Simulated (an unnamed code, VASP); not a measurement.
# VOs: results and run times by method

The system is a crystal of composition VOs. A run at the HSE06 level (2 atoms, 6×6×4 k mesh) needed 45 min in VASP, with 4 MPI ranks on an Intel Xeon Platinum 8559C (Emerald Rapids).

Cell: 2 atoms, space group P-6m2, edges of 2.763, 2.763 and 4.258 Å, angles of 90°, 90° and 120°, 14.08 Å³ per atom. Single points with forces, stress and populations, run with VASP 6.6.1. Settings: plane waves to 520 eV with PAW (Os, V_sv); spin-polarised.

| Method | k mesh | Gap (eV) | Pressure (GPa) | Net moment (μB) | Wall time | Hardware | Notes |
| --- | --- | --- | --- | --- | --- | --- | --- |
| PBE | 8×8×5 | none | −0.8 | 0.63 | 65 s | 1 MPI rank, Intel Xeon Platinum 8488C (Sapphire Rapids) | also bands on a path |
| r²SCAN | 12×12×7 | none | −2.0 | 1.33 | 4.1 min | 1 MPI rank, AMD EPYC 9R45 (Zen 5) | also fields on a grid |
| HSE06 | 6×6×4 | none | −2.1 | 1.81 | 45 min | 4 MPI ranks, Intel Xeon Platinum 8559C (Emerald Rapids) | also fields on a grid |

No ratio to PBE is drawn for r²SCAN or HSE06, since the runs differ in hardware and settings. The times of r²SCAN and HSE06 include a first step with PBE, which took 35 s and 11 s.

The cell is the same as above. Single points with forces and stress, run with the unnamed code. Settings: spin-polarised.

| Method | Basis | k mesh | Gap (eV) | Pressure (GPa) | Net moment (μB) | Notes |
| --- | --- | --- | --- | --- | --- | --- |
| LDA | all-electron LAPW | 11×11×6 | none | −16.0 | 0.42 |  |
| r²SCAN | PAW, 500 eV | 12×12×7 | none | −2.8 | 1.34 | also populations |
| HSE06 | PAW, 420 eV | 6×6×4 | none | −3.0 | 1.81 | also populations |

No ratio to LDA is drawn for r²SCAN or HSE06, since the runs differ in hardware and settings.

Each step of the HSE06 (VASP) run was launched with `mpirun -np 4 vasp_std > vasp.out`.

Each time is the wall time of a single run on a shared host, where other jobs can slow it. Some runs may not have reached the lowest state. The results hold for the settings shown, and need not be converged.
